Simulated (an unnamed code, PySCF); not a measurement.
# C2H9NSi2: results and run times by method

C2H9NSi2 (SMILES [SiH3]CC=N[SiH3]) has 14 atoms, and is taken here as neutral and with spin multiplicity 1. A run at the CCSD(T)/def2-TZVPP level (303 basis functions) finished in 8.8 min in the unnamed code, on 4 threads of an AMD EPYC 7B13 (Zen 3).

Neighbour distances include: Si–N 1.73 Å, Si–C 1.89 Å, C–N 1.26 Å, C–C 1.49 Å. Single points, run with the unnamed code. Hardware for each run: 4 threads of an AMD EPYC 7B13 (Zen 3).

| Method | Basis | Energy (hartree) | Correlation energy (hartree) | HOMO–LUMO gap (eV) | Dipole (D) | Wall time | Notes |
| --- | --- | --- | --- | --- | --- | --- | --- |
| BLYP-D4 | def2-TZVPP (303 functions) | −715.37379 | – | 3.75 | – | 2.7 s |  |
| revPBE-D4 | def2-TZVPP (303 functions) | −715.29021 | – | 3.75 | – | 2.5 s |  |
| B97M-V | def2-TZVPP (303 functions) | −715.26691 | – | 4.40 | – | 8.5 s |  |
| r²SCAN-D4 | def2-TZVPP (303 functions) | −715.28710 | – | 4.18 | 2.17 | 5.5 s | also forces |
| CAM-B3LYP-D4 | def2-TZVPP (303 functions) | −715.37136 | – | 8.65 | – | 4.5 s |  |
| HSE06-D4 | def2-TZVPP (303 functions) | −714.99537 | – | 5.31 | – | 4.0 s |  |
| PBE0-D4 | def2-TZVPP (303 functions) | −715.01744 | – | 6.10 | – | 3.6 s |  |
| PBE-QIDH | def2-TZVPP (303 functions) | −714.81870 | – | – | – | 7.5 s | 13 frozen orbitals |
| MP2 | def2-QZVPP (581 functions) | −714.22431 | −0.84136 | – | – | 29 s | 13 frozen orbitals |
| RPA@PBE | def2-TZVPP (303 functions) | −714.67811 | −1.38810 | – | – | 6.0 s | 13 frozen orbitals |
| CCSD(T) | def2-TZVPP (303 functions) | −714.24283 | −0.88448 | – | – | 8.8 min | 13 frozen orbitals |

On like hardware and at like settings, PBE-QIDH/def2-TZVPP took about 2.8 times as long as BLYP-D4/def2-TZVPP, RPA@PBE/def2-TZVPP about 2.2 times and CCSD(T)/def2-TZVPP about 200 times. No ratio to BLYP-D4/def2-TZVPP is drawn for r²SCAN-D4/def2-TZVPP or MP2/def2-QZVPP, since the runs differ in settings.

Another geometry was used too. Neighbour distances include: Si–N 1.74 Å, Si–C 1.90 Å, C–N 1.26 Å, C–C 1.50 Å. NMR calculations, run with PySCF 2.14.0 (with in-house routines). Settings: pcSseg-1 (144 functions); density fitting. Each one ran with 1 thread of an Arm Neoverse V2.

| Method | Mean C shielding (ppm) | Mean H shielding (ppm) | HOMO–LUMO gap (eV) |
| --- | --- | --- | --- |
| PBE | 78.0 | 26.71 | 3.69 |
| PBE0 | 81.5 | 26.88 | 6.08 |

The CCSD(T)/def2-TZVPP run was launched with `dft run in.yaml --threads 4 --pin off --events-out ev --progress --plain --max-ram 10444MiB`.

Times are wall-clock times, each measured once on a host shared with other jobs, which makes it rough. The unnamed code was a development build of December 2026, and later builds may differ in speed. Unless noted, its times include a search for a lower state from other starts. The results hold for the settings shown, and need not be converged.
